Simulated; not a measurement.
# What PBE and HSE06 cost for RbGdSe2

The system is a crystal of composition RbGdSe2. A run at the HSE06 level (4 atoms, 4×4×4 k mesh) finished in 88 s, on 4 threads of an Arm Neoverse V1, building on an earlier run. Every run below took under five minutes.

Starting cell: 4 atoms, space group R-3m, edges of 8.182 Å, angles of 30.4°, 31.15 Å³ per atom. Relaxations of cell and atoms, computed with an electronic-structure code. Further output: populations. Settings: a 9×9×9 k mesh; spin-polarised.

| Method | Basis | Relaxed volume (Å³/atom) | Gap (eV) | Net moment (μB) | Wall time | Hardware | Notes |
| --- | --- | --- | --- | --- | --- | --- | --- |
| PBE+U | PAW, 420 eV | 31.92 | 1.72 | 7.00 | 51 s | 8 threads, AMD EPYC 7R43 (Zen 3) | U = 6 eV on Gd; also fields on a grid |
| PBEsol+U | PAW, 420 eV | 30.26 | 1.54 | 7.00 | 48 s | 8 threads, Arm Neoverse V2 | U = 6 eV on Gd; also fields on a grid |
| r²SCAN | PAW, 500 eV | 31.38 | 2.08 | 7.00 | 67 s | 8 threads, Intel Xeon Platinum 8488C (Sapphire Rapids) |  |

No ratio to PBE+U is drawn for r²SCAN, since the runs differ in hardware and settings.

Another cell: 4 atoms, space group R-3m, edges of 8.272 Å, angles of 29.7°, 30.84 Å³ per atom. Single points with forces, stress and populations, run with an electronic-structure code. Settings: plane waves to 420 eV with PAW; a 4×4×4 k mesh; spin-polarised. Hardware for each run: 4 threads of an Arm Neoverse V1.

| Method | Gap (eV) | Pressure (GPa) | Largest force (eV/Å) | Net moment (μB) | Wall time | Notes |
| --- | --- | --- | --- | --- | --- | --- |
| PBE | 1.31 | 1.2 | 0.058 | 7.00 | 4.4 s | also fields on a grid |
| HSE06 | 2.46 | 0.8 | 0.066 | 7.00 | 88 s | started from an earlier run; also DOS |

No ratio is drawn from the two times, since the runs differ in settings. The gap is 1.15 eV wider with HSE06 than with PBE.

The HSE06 run was launched with `dft run input.yaml --threads 4 --pin off --max-ram 6144MiB --backend cpu --events-out ev --progress --plain --runs-dir out`.

Each time is the wall time of a single run on a host shared with other jobs, which makes it rough. The program was a development build of December 2026, and later builds may differ in speed. With spin, its times can include a search for a lower state. Gaps are read on the k mesh, which can miss the band edges. Some runs may not have reached the lowest state. Results belong to these settings; their convergence is not shown here.
